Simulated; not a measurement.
# What HF and r²SCAN cost for GaSiNH8O3

GaSiNH8O3 (SMILES [NH3+][SiH2][O][GaH-]([OH])[OH]) has 14 atoms, and is taken here as neutral and with spin multiplicity 1. A run at the r²SCAN-D4/def2-SVP level (146 basis functions) finished in 3.6 s, on 2 threads of an Intel Xeon Platinum 8259CL (Cascade Lake).

Neighbour distances include: Ga–O 1.76 to 1.97 Å, Si–O 1.55 Å, Si–N 1.90 Å, Ga–H 1.51 Å. Single points, computed with an electronic-structure code. Hardware for each run: 2 threads of an Intel Xeon Platinum 8259CL (Cascade Lake).

| Method | Basis | Energy (hartree) | HOMO–LUMO gap (eV) | Wall time | Notes |
| --- | --- | --- | --- | --- | --- |
| r²SCAN-D4 | def2-SVP (146 functions) | −2498.99569 | 5.55 | 3.6 s | no search from other starts |
| HF | STO-3G (55 functions) | −2466.46091 | – | 0.77 s |  |

No cost ratio is given, since the runs differ in settings.

The r²SCAN-D4/def2-SVP run was launched with `dft run input.yaml --threads 2 --pin off --max-ram 6090MiB --events-out events.jsonl --progress --plain --runs-dir runs`.

Each time is the wall time of a single run on a shared host, where other jobs can slow it. The times of the program are those of a development build of December 2026. Unless noted, its times include a search for a lower state from other starts. Results belong to these settings; their convergence is not shown here.
